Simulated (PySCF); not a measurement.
# COSm: results and run times by method

COSm has 3 atoms, and is taken here with a charge of +2 and with spin multiplicity 1. A run at the ωB97X level (59 basis functions) took 1.6 s in PySCF, on 2 threads of an Arm Neoverse V1, building on an earlier run.

Neighbour distances: Sm–C 2.87 Å, C–O 1.12 Å. Single points with forces, run with PySCF 2.14.0. Settings: Sm lcecp-0-SVP with ECP52, C def2-SVP, O def2-SVP (59 functions); density fitting; 6 f electrons in the core, outside the multiplicity; started from an earlier run. Each run used 2 threads of an Arm Neoverse V1.

| Method | Energy (hartree) | HOMO–LUMO gap (eV) | Wall time |
| --- | --- | --- | --- |
| r²SCAN | −141.42307 | 7.91 | 1.7 s |
| ωB97X | −141.45810 | 14.30 | 1.6 s |

No cost ratio is given, because of a start from an earlier run.

The ωB97X run was launched with `OMP_NUM_THREADS=2 python run.py`.

Times are wall-clock times, each measured once on a host shared with other jobs, which makes it rough. Results belong to these settings; their convergence is not shown here.
